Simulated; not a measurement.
# Timings for GaNH4Se: LDA, CCSD(T) and more

GaNH4Se (SMILES [NH2][GaH][SeH]) has 7 atoms, and is taken here as neutral and with spin multiplicity 1. A run at the CCSD(T)/def2-TZVPP level (183 basis functions) finished in 93 s, on 2 threads of an Arm Neoverse V2. Every run below took under five minutes.

Neighbour distances include: Ga–Se 2.33 Å, Ga–N 1.81 Å, Se–H 1.47 Å, Ga–H 1.55 Å. Single points, computed with an electronic-structure code. Each one ran with 2 threads of an Arm Neoverse V2.

| Method | Basis | Energy (hartree) | Correlation energy (hartree) | HOMO–LUMO gap (eV) | Dipole (D) | Wall time | Notes |
| --- | --- | --- | --- | --- | --- | --- | --- |
| LDA | def2-TZVPP (183 functions) | −4376.72582 | – | 4.36 | – | 1.2 s |  |
| BLYP-D4 | def2-TZVPP (183 functions) | −4383.74121 | – | 4.37 | – | 2.1 s |  |
| B97M-V | def2-TZVPP (183 functions) | −4382.83097 | – | 4.87 | – | 9.5 s |  |
| r²SCAN-D4 | def2-TZVPP (183 functions) | −4383.59758 | – | 4.98 | 1.46 | 5.5 s | also forces |
| BHLYP-D4 | def2-TZVPP (183 functions) | −4383.58313 | – | 8.13 | – | 3.7 s |  |
| HSE06-D4 | def2-TZVPP (183 functions) | −4383.04923 | – | 5.62 | – | 3.9 s |  |
| PBE0-D4 | def2-TZVPP (183 functions) | −4383.05005 | – | 6.38 | – | 3.6 s |  |
| B2PLYP | def2-TZVPP (183 functions) | −4382.86015 | – | – | – | 6.0 s | 19 frozen orbitals |
| MP2 | def2-QZVPP (355 functions) | −4381.33655 | −1.28853 | – | – | 21 s | 19 frozen orbitals |
| RPA@PBE | def2-TZVPP (183 functions) | −4381.02051 | −1.12248 | – | – | 6.0 s | 19 frozen orbitals |
| CCSD(T) | def2-TZVPP (183 functions) | −4380.72128 | −0.76396 | – | – | 93 s | 19 frozen orbitals |

On like hardware and at like settings, B2PLYP/def2-TZVPP took about 5.0 times as long as LDA/def2-TZVPP, RPA@PBE/def2-TZVPP about 5.0 times and CCSD(T)/def2-TZVPP about 77 times. No ratio to LDA/def2-TZVPP is drawn for r²SCAN-D4/def2-TZVPP or MP2/def2-QZVPP, since the runs differ in settings.

The CCSD(T)/def2-TZVPP run was launched with `dft run in.yaml --threads 2 --pin off --events-out ev --progress --plain --max-ram 4352MiB`.

Times are wall-clock times, each measured once on a host shared with other jobs, which makes it rough. The times of the program are those of a development build of December 2026. Unless noted, its times include a search for a lower state from other starts. Results belong to these settings; their convergence is not shown here.
